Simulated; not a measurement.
# What PBE and r²SCAN cost for K2PuCl6

The system is a crystal of composition K2PuCl6. A run at the r²SCAN level (9 atoms, 5×5×5 k mesh) needed 4.2 min, on 4 threads of an Intel Xeon 6975P-C (Granite Rapids).

Cell: 9 atoms, space group C2/m, edges of 7.248, 7.248 and 7.218 Å, angles of 118.6°, 118.6° and 63.3°, 31.14 Å³ per atom. Single points with forces, stress and bands on a path, run with an electronic-structure code. Settings: all-electron LAPW; a 5×5×5 k mesh; spin-polarised.
- PBE: 5.5 min on 4 threads of an Arm Neoverse V1; gap 0.42 eV, pressure 1.2 GPa, largest force 0.541 eV/Å, net moment 4.00 μB
- PBEsol: 5.1 min on 4 threads of an Arm Neoverse V1; gap 0.33 eV, pressure −0.4 GPa, largest force 0.368 eV/Å, net moment 4.00 μB
- r²SCAN (also DOS and populations): 4.2 min on 4 threads of an Intel Xeon 6975P-C (Granite Rapids); gap 1.33 eV, pressure 0.8 GPa, largest force 0.535 eV/Å, net moment 4.00 μB

No ratio to PBE is drawn for r²SCAN, since the runs differ in hardware and settings.

The r²SCAN run was launched with `dft run input.yaml --threads 4 --pin off --max-ram 16384MiB --backend cpu --events-out ev --progress --plain --runs-dir out`.

Times are wall-clock times, each measured once on a shared host, where other jobs can slow it. The program was a development build of December 2026, and later builds may differ in speed. With spin, its times can include a search for a lower state. Gaps are read on the k mesh, which can miss the band edges. Some runs may not have reached the lowest state. Results belong to these settings; their convergence is not shown here.
